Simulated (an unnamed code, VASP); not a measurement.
# The cost of calculations on MoBiP3

The system is a crystal of composition MoBiP3. A relaxation of cell and atoms at the r²SCAN+rVV10 level (5 atoms, 6×6×6 k mesh) needed 10 min in VASP, with 1 MPI rank on an AMD EPYC (Zen 5).

Starting cell: 5 atoms, space group Pm-3m, edges of 4.685 Å, angles of 90°, 20.57 Å³ per atom. Relaxation of cell and atoms, run with VASP 6.6.1. Settings: plane waves to 550 eV with PAW (Bi_d, Mo_sv, P); a 6×6×6 k mesh; no spin polarisation. r²SCAN+rVV10 took 10 min with 1 MPI rank on an AMD EPYC (Zen 5). Result: relaxed volume 21.08 Å³/atom, no gap.

The time of r²SCAN+rVV10 includes a first relaxation with PBE, which took 84 s.

Starting cell: 5 atoms, space group Pm-3m, edges of 5.259 Å, angles of 90°, 29.08 Å³ per atom. Relaxation of cell and atoms, computed with the unnamed code. Settings: plane waves to 420 eV with PAW; a 4×4×4 k mesh; no spin polarisation; PBEsol. Result: relaxed volume 20.57 Å³/atom, no gap.

Each step of the r²SCAN+rVV10 run was launched with `mpirun -np 1 vasp_std > vasp.out`.

Each time is the wall time of a single run on a host shared with other jobs, which makes it rough. The unnamed code was a development build of December 2026. The results hold for the settings shown, and need not be converged.
